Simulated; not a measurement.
C3H5FGeN2 at 3 levels of theory: results, times and hardware

C3H5FGeN2 (SMILES Fc1ccn[n]1[GeH3]) has 12 atoms, and is taken here as neutral and with spin multiplicity 1. A run at the CCSD(T)/def2-SVP level (141 basis functions) finished in 89 s, on 2 threads of an Intel Xeon at 2.5 GHz (Skylake/Cascade Lake).

Neighbour distances include: Ge–N 1.88 Å, C–F 1.32 Å, N–N 1.35 Å, C–N 1.32 to 1.35 Å. Single points, computed with an electronic-structure code. Hardware for each run: 2 threads of an Intel Xeon at 2.5 GHz (Skylake/Cascade Lake).

Method   Basis                       Energy (hartree)  Correlation energy (hartree)  Wall time  Notes
MP2      def2-TZVPP (304 functions)  −2401.68626       −1.37785                      34 s       15 frozen orbitals
CCSD(T)  def2-SVP (141 functions)    −2400.86218       −1.19709                      89 s       15 frozen orbitals

No cost ratio is given, since the runs differ in settings.

Another geometry was used too. Neighbour distances include: Ge–N 1.84 Å, C–F 1.34 Å, N–N 1.34 Å, C–N 1.31 to 1.34 Å. Single point, computed with an electronic-structure code. Settings: def2-SVP (141 functions); no search from other starts. r²SCAN-D4 took 8.2 s on 2 threads of an Intel Xeon at 2.5 GHz (Skylake/Cascade Lake). Result: energy −2402.96419 hartree, HOMO–LUMO gap 5.83 eV.

The CCSD(T)/def2-SVP run was launched with:
    dft run input.yaml --threads 2 --pin off --max-ram 5220MiB --events-out events.jsonl --progress --plain --runs-dir runs

Each time is the wall time of a single run on a shared host, where other jobs can slow it. The times of the program are those of a development build of December 2026. Unless noted, its times include a search for a lower state from other starts. The results hold for the settings shown, and need not be converged.
